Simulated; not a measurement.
# What PBE and CCSD(T) cost for C2H7InS2Zn

C2H7InS2Zn has 13 atoms, and is taken here as neutral and with spin multiplicity 1. A run at the CCSD(T)/def2-TZVPP level (358 basis functions) finished in 19 s, on one NVIDIA H100 GPU and 4 threads of an AMD EPYC 7R13 (Zen 3). Every run below took under a minute.

Neighbour distances include: In–S 2.42 Å, In–C 2.14 to 2.15 Å, Zn–S 2.14 to 2.17 Å, S–H 1.34 Å. The geometry need not be a minimum. Single points, run with an electronic-structure code. Settings: core potential. Each run used one NVIDIA H100 GPU and 4 threads of an AMD EPYC 7R13 (Zen 3).

| Method | Basis | Energy (hartree) | Correlation energy (hartree) | HOMO–LUMO gap (eV) | Wall time | Notes |
| --- | --- | --- | --- | --- | --- | --- |
| LDA | def2-TZVPP (358 functions) | −2839.78985 | – | – | 3.7 s |  |
| PBE-D4 | def2-TZVPP (358 functions) | −2845.79449 | – | – | 4.1 s |  |
| B97M-V | def2-TZVPP (358 functions) | −2845.95227 | – | – | 6.0 s |  |
| r²SCAN-D4 | def2-TZVPP (358 functions) | −2846.46602 | – | – | 6.0 s |  |
| B3LYP-D4 | def2-TZVPP (358 functions) | −2846.68365 | – | – | 4.8 s |  |
| PBE0-D4 | def2-TZVPP (358 functions) | −2845.89199 | – | 6.04 | 4.5 s |  |
| ωB97M-V | def2-TZVPP (358 functions) | −2846.26339 | – | – | 5.5 s |  |
| PBE-QIDH | def2-TZVPP (358 functions) | −2845.25113 | – | – | 8.5 s | 25 frozen orbitals |
| MP2 | def2-QZVPP (646 functions) | −2843.90420 | −1.78595 | – | 8.5 s | 25 frozen orbitals |
| RPA@PBE | def2-TZVPP (358 functions) | −2844.18228 | −2.23901 | – | 8.5 s | 25 frozen orbitals |
| CCSD(T) | def2-TZVPP (358 functions) | −2843.61355 | −1.56488 | – | 19 s | 25 frozen orbitals |

No ratio to PBE-D4/def2-TZVPP is drawn for the higher levels, because of different settings or a GPU on a shared host.

The CCSD(T)/def2-TZVPP run was launched with `dft run in.yaml --threads 4 --pin off --events-out ev --progress --plain --max-ram 66560MiB --backend cuda --devices 0, --max-vram 37GiB`.

Each time is the wall time of a single run on a host shared with other jobs, which makes it rough. Other jobs may have used the GPU too. The times of the program are those of a development build of December 2026. Unless noted, its times include a search for a lower state from other starts. The results hold for the settings shown, and need not be converged.
